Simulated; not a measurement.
# GeSi2NH: results and run times by method

GeSi2NH (SMILES N1=[Si]=[GeH][Si]1) has 5 atoms, and is taken here as neutral and with spin multiplicity 3, which need not be its ground state. A run at the r²SCAN-D4/def2-SVP level (87 basis functions) needed 2.1 s, on 2 threads of an Intel Xeon Platinum 8375C (Ice Lake). Every run below took under ten seconds.

Neighbour distances: Ge–Si 2.57 Å, Si–N 1.68 Å, Ge–H 1.71 Å. Single points, computed with an electronic-structure code. Settings: unrestricted. Hardware for each run: 2 threads of an Intel Xeon Platinum 8375C (Ice Lake).

| Method | Basis | Energy (hartree) | Wall time | Notes |
| --- | --- | --- | --- | --- |
| r²SCAN-D4 | def2-SVP (87 functions) | −2710.69358 | 2.1 s | no search from other starts |
| HF | STO-3G (42 functions) | −2677.13363 | 1.4 s |  |

No ratio is drawn from the two times, since the runs differ in settings.

The r²SCAN-D4/def2-SVP run was launched with `dft run input.yaml --threads 2 --pin off --max-ram 4350MiB --events-out events.jsonl --progress --plain --runs-dir runs`.

Times are wall-clock times, each measured once on a host shared with other jobs, which makes it rough. The times of the program are those of a development build of December 2026. Unless noted, its times include a search for a lower state from other starts. Results belong to these settings; their convergence is not shown here.
